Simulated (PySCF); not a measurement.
# What ωB97X-D and PBE0 cost for AsP3SeS2

AsP3SeS2 has 7 atoms, and is taken here as neutral and with spin multiplicity 1. An NMR calculation at the PBE0/pcSseg-1 level (202 basis functions) finished in 49 s in PySCF, on 1 thread of an Arm Neoverse V1.

Neighbour distances include: As–Se 2.37 Å, As–S 2.25 Å, P–Se 2.23 Å, P–S 2.09 Å. NMR calculations, computed with PySCF 2.14.0 (with in-house routines). Settings: pcSseg-1 (202 functions); density fitting. Each one ran with 1 thread of an Arm Neoverse V1.
- PBE0 (also field gradients, a triplet excitation and fields on a grid): 49 s; HOMO–LUMO gap 4.84 eV
- ωB97X-D: 54 s; HOMO–LUMO gap 8.21 eV

No cost ratio is given, since the runs differ in settings.

Each time is the wall time of a single run on a shared host, where other jobs can slow it. Results belong to these settings; their convergence is not shown here.
